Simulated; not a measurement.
# MgCrMn3O8 at 2 levels of theory: results, times and hardware

The system is a periodic cell of composition MgCrMn3O8. A run at the r²SCAN level (13 atoms, 7×7×8 k mesh) took 22 min, on 1 thread of an AMD EPYC 9R45 (Zen 5).

Cell: 13 atoms, edges of 5.847, 5.918 and 5.938 Å, angles of 118.7°, 119.3° and 90.3°, 11.48 Å³ per atom. Single points with forces, stress, populations and field gradients, computed with an electronic-structure code. Settings: a 7×7×8 k mesh; spin-polarised. Hardware for each run: 1 thread of an AMD EPYC 9R45 (Zen 5).

| Method | Basis | Gap (eV) | Pressure (GPa) | Largest force (eV/Å) | Net moment (μB) | Wall time |
| --- | --- | --- | --- | --- | --- | --- |
| PBE | PAW, 420 eV | none | −6.7 | 0.634 | 6.89 | 9.5 min |
| r²SCAN | PAW, 500 eV | 0.38 | −10.6 | 0.843 | 7.00 | 22 min |

No cost ratio is given, since the runs differ in settings. The forces show that the atoms are well away from equilibrium.

The r²SCAN run was launched with `dft run input.yaml --threads 1 --pin off --max-ram 3072MiB --backend cpu --events-out ev --progress --plain --runs-dir out`.

Each time is the wall time of a single run on a host shared with other jobs, which makes it rough. The program was a development build of December 2026, and later builds may differ in speed. With spin, its times can include a search for a lower state. Gaps are read on the k mesh, which can miss the band edges. Some runs may not have reached the lowest state. The results hold for the settings shown, and need not be converged.
